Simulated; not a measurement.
# What r²SCAN and B3LYP cost for C6H5Br

C6H5Br (SMILES Brc1ccccc1) has 12 atoms, and is taken here as neutral and with spin multiplicity 3, which need not be its ground state. A run at the B3LYP-D4/def2-TZVP level (264 basis functions) finished in 69 s, on 4 threads of an Intel Xeon Platinum 8259CL (Cascade Lake). Every run below took under five minutes.

Neighbour distances: C–Br 1.91 Å, C–C 1.39 Å, C–H 1.08 Å. Single point with forces, run with an electronic-structure code. Settings: def2-TZVP (264 functions); unrestricted. B3LYP-D4 took 69 s on 4 threads of an Intel Xeon Platinum 8259CL (Cascade Lake). Result: energy −2805.78399 hartree, dipole 0.94 D.

Another geometry was used too. Neighbour distances: C–Br 1.91 Å, C–C 1.38 to 1.39 Å, C–H 1.08 Å. Single point, run with an electronic-structure code. Settings: def2-SVP (141 functions); unrestricted; no search from other starts. r²SCAN-D4 took 5.7 s on 4 threads of an Arm Neoverse V1. Result: energy −2805.02087 hartree.

The B3LYP-D4/def2-TZVP run was launched with `dft run input.yaml --threads 4 --pin off --max-ram 11264MiB --backend cpu --events-out ev --progress --plain --runs-dir out`.

Times are wall-clock times, each measured once on a host shared with other jobs, which makes it rough. The program was a development build of December 2026, and later builds may differ in speed. Unless noted, its times include a search for a lower state from other starts. The results hold for the settings shown, and need not be converged.
